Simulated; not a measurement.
# C12H10N2Ti: results and run times by method

C12H10N2Ti has 25 atoms, and is taken here with a charge of +1 and with spin multiplicity 2. A run at the PBE0-D4/def2-TZVP level (539 basis functions) needed 20 s, on one NVIDIA H100 GPU and 2 threads of an AMD EPYC 7R13 (Zen 3).

Neighbour distances: Ti–C 2.10 to 2.39 Å, C–N 1.18 Å, C–C 1.42 to 1.43 Å, C–H 1.09 to 1.10 Å. Single points, run with an electronic-structure code. Settings: def2-TZVP (539 functions); unrestricted; no search from other starts; density fitting. Hardware for each run: one NVIDIA H100 GPU and 2 threads of an AMD EPYC 7R13 (Zen 3).

| Method | Energy (hartree) | Wall time | Notes |
| --- | --- | --- | --- |
| PBE-D4 | −1421.29023 | 17 s | started from an earlier run |
| PBE0-D4 | −1421.31472 | 20 s |  |
| ωB97M-V | −1421.91069 | 20 s | started from an earlier run |

No ratio to PBE-D4 is drawn for PBE0-D4 or ωB97M-V, because of different settings or a start from an earlier run. A busy host probably lengthened the runs of PBE-D4 and PBE0-D4.

The PBE0-D4 run was launched with `dft run in.yaml --threads 2 --pin off --events-out ev --progress --plain --max-ram 32768MiB --backend cuda --devices 0, --max-vram 18GiB`.

Each time is the wall time of a single run on a shared host, where other jobs can slow it. Other jobs may have used the GPU too. The program was a development build of December 2026, and later builds may differ in speed. The results hold for the settings shown, and need not be converged.
